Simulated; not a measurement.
# SnSbNHF at 2 levels of theory: results, times and hardware

SnSbNHF (SMILES [F][Sb]1[NH+]=[Sn-]1) has 5 atoms, and is taken here as neutral and with spin multiplicity 3, which need not be its ground state. A run at the PBE0/def2-TZVPD level (198 basis functions) needed 31 s, on 1 thread of an Intel Xeon Platinum 8259CL (Cascade Lake).

Neighbour distances include: Sn–Sb 2.88 Å, Sb–F 1.97 Å, Sb–N 2.07 Å, Sn–N 2.04 Å. Single point, run with an electronic-structure code. Settings: def2-TZVPD (198 functions); unrestricted; core potential. PBE0 took 31 s on 1 thread of an Intel Xeon Platinum 8259CL (Cascade Lake). Result: energy −609.66837 hartree.

Another geometry was used too. Neighbour distances include: Sn–Sb 2.79 Å, Sb–F 2.07 Å, Sb–N 2.05 Å, Sn–N 1.97 Å. Single point, run with an electronic-structure code. Settings: def2-SVP (85 functions); unrestricted; no search from other starts; core potential. r²SCAN-D4 took 4.8 s on 1 thread of an Intel Xeon Platinum 8259CL (Cascade Lake). Result: energy −609.68347 hartree.

The PBE0/def2-TZVPD run was launched with `dft run input.yaml --threads 1 --pin off --max-ram 2610MiB --events-out events.jsonl --progress --plain --runs-dir runs`.

Times are wall-clock times, each measured once on a shared host, where other jobs can slow it. The program was a development build of December 2026, and later builds may differ in speed. Unless noted, its times include a search for a lower state from other starts. The results hold for the settings shown, and need not be converged.
